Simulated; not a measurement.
# How long does CCSD(T) take for C2H5NOS?

C2H5NOS (SMILES NCC(O)=S) has 10 atoms, and is taken here as neutral and with spin multiplicity 1. A run at the CCSD(T)/def2-TZVPP level (236 basis functions) needed 2.3 min, on 4 threads of an AMD EPYC 7R43 (Zen 3).

Neighbour distances include: C–S 1.63 Å, C–O 1.33 Å, C–N 1.44 Å, C–C 1.51 Å. Single points, run with an electronic-structure code. Hardware for each run: 4 threads of an AMD EPYC 7R43 (Zen 3).

| Method | Basis | Energy (hartree) | Correlation energy (hartree) | HOMO–LUMO gap (eV) | Dipole (D) | Wall time | Notes |
| --- | --- | --- | --- | --- | --- | --- | --- |
| PBE-D4 | def2-TZVPP (236 functions) | −607.07567 | – | 2.96 | 2.01 | 3.1 s | also forces |
| r²SCAN-D4 | def2-TZVPP (236 functions) | −607.34372 | – | 3.35 | 2.10 | 4.7 s | also forces |
| PBE0-D4 | def2-TZVPP (236 functions) | −607.11269 | – | 5.15 | – | 4.2 s |  |
| ωB97M-V | def2-TZVPP (236 functions) | −607.38253 | – | 9.53 | 1.96 | 10 s | also forces |
| ωB97X-V | def2-TZVPP (236 functions) | −607.35331 | – | 9.73 | – | 8.0 s |  |
| B2PLYP | def2-TZVPP (236 functions) | −607.19284 | – | – | – | 6.5 s | 9 frozen orbitals |
| MP2 | def2-QZVPP (448 functions) | −606.61865 | −1.02199 | – | – | 21 s | 9 frozen orbitals |
| CCSD(T) | def2-TZVPP (236 functions) | −606.60324 | −1.02737 | – | – | 2.3 min | 9 frozen orbitals |

On like hardware and at like settings, r²SCAN-D4/def2-TZVPP took about 1.5 times as long as PBE-D4/def2-TZVPP, and ωB97M-V/def2-TZVPP about 3.3 times. No ratio to PBE-D4/def2-TZVPP is drawn for the other higher levels, since the runs differ in settings.

The CCSD(T)/def2-TZVPP run was launched with `dft run in.yaml --threads 4 --pin off --events-out ev --progress --plain --max-ram 10444MiB`.

Each time is the wall time of a single run on a shared host, where other jobs can slow it. The program was a development build of December 2026, and later builds may differ in speed. Unless noted, its times include a search for a lower state from other starts. The results hold for the settings shown, and need not be converged.
